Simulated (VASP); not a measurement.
How long does r²SCAN take for LuBrCl?

The system is a slab of composition LuBrCl. A run at the r²SCAN level (3 atoms, 15×15×1 k mesh) finished in 41 min in VASP, with 1 MPI rank on an Intel Xeon.

Cell: 3 atoms, edges of 3.655, 3.655 and 32.000 Å, angles of 90°, 90° and 120°. Single points with forces and stress, computed with VASP 6.6.1. Settings: a 15×15×1 k mesh; no spin polarisation.

Method      Basis                     Gap (eV)  Largest force (eV/Å)  Wall time  Hardware                      Notes
PBE-D3(BJ)  PAW (Br, Cl, Lu), 520 eV  none      0.040                 6.6 min    1 MPI rank, AMD EPYC (Zen 5)
r²SCAN      PAW (Br, Cl, Lu), 580 eV  none      0.100                 41 min     1 MPI rank, Intel Xeon        also fields on a grid

No cost ratio is given, since the runs differ in hardware and settings. The time of r²SCAN includes a first step with PBE, which took 11 min.

Each step of the r²SCAN run was launched with:
    mpirun -np 1 vasp_std > vasp.out

Each time is the wall time of a single run on a host shared with other jobs, which makes it rough. The results hold for the settings shown, and need not be converged.
